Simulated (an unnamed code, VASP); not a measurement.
# How long does HSE06 take for In3AlAs4?

The system is a crystal of composition In3AlAs4. A run at the HSE06 level (8 atoms, 4×2×2 k mesh) took 1.7 min in the unnamed code, on 4 threads of an Arm Neoverse V2.

Cell: 8 atoms, space group Amm2, edges of 4.241, 7.345 and 7.345 Å, angles of 70.5°, 90° and 90°, 26.97 Å³ per atom. Single points with forces, stress and bands on a path, run with the unnamed code. Settings: no spin polarisation. Each run used 4 threads of an Arm Neoverse V2.

| Method | Basis | k mesh | Gap (eV) | Pressure (GPa) | Largest force (eV/Å) | Wall time | Notes |
| --- | --- | --- | --- | --- | --- | --- | --- |
| PBE | PAW, 420 eV | 6×4×4 | 0.10 | 2.0 | 0.053 | 22 s |  |
| r²SCAN | PAW, 500 eV | 6×4×4 | 0.57 | 0.0 | 0.000 | 21 s |  |
| HSE06 | PAW, 420 eV | 4×2×2 | 0.87 | 0.0 | 0.038 | 1.7 min | also fields on a grid |

No ratio to PBE is drawn for r²SCAN or HSE06, since the runs differ in settings.

Starting cell: 8 atoms, space group Amm2, edges of 4.290, 7.435 and 7.435 Å, angles of 70.5°, 90° and 90°, 27.95 Å³ per atom. Relaxation of cell and atoms, run with VASP 6.6.1. Settings: plane waves to 550 eV with PAW (Al, As, In_d); a 6×4×4 k mesh; no spin polarisation. r²SCAN result: relaxed volume 26.95 Å³/atom, gap 0.57 eV.

r²SCAN includes a first relaxation with PBE.

The HSE06 run was launched with `dft run input.yaml --threads 4 --pin off --max-ram 6451MiB --backend cpu --events-out ev --progress --plain --runs-dir out`.

Times are wall-clock times, each measured once on a host shared with other jobs, which makes it rough. The unnamed code was a development build of December 2026, and later builds may differ in speed. Gaps are read on the k mesh, which can miss the band edges. The results hold for the settings shown, and need not be converged.
